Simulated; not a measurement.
# CH3LiN at 6 levels of theory: results, times and hardware

CH3LiN has 6 atoms, and is taken here with a charge of +1 and with spin multiplicity 1. A run at the CCSD(T)/def2-TZVPP level (123 basis functions) finished in 2.1 s, on 2 threads of an AMD EPYC 9R45 (Zen 5). Every run below took under ten seconds.

Neighbour distances: C–N 1.27 Å, Li–N 1.93 Å, N–H 1.02 Å, C–H 1.09 Å. Single points, run with an electronic-structure code. Settings: def2-TZVPP (123 functions). Each run used 2 threads of an AMD EPYC 9R45 (Zen 5).
- PBE-D4: 0.50 s; energy −101.87216 hartree
- r²SCAN-D4: 0.85 s; energy −101.95452 hartree
- B3LYP-D4: 0.55 s; energy −102.03079 hartree
- PBE0-D4: 0.50 s; energy −101.88344 hartree, HOMO–LUMO gap 8.23 eV
- ωB97M-V: 1.6 s; energy −101.96748 hartree
- CCSD(T) (2 frozen orbitals): 2.1 s; energy −101.81123 hartree, correlation energy −0.43419 hartree

On like hardware and at like settings, CCSD(T) took about 1.3 times as long as ωB97M-V.

The CCSD(T) run was launched with `dft run in.yaml --threads 2 --pin off --events-out ev --progress --plain --max-ram 4352MiB`.

Each time is the wall time of a single run on a host shared with other jobs, which makes it rough. The times of the program are those of a development build of December 2026. Unless noted, its times include a search for a lower state from other starts. Results belong to these settings; their convergence is not shown here.
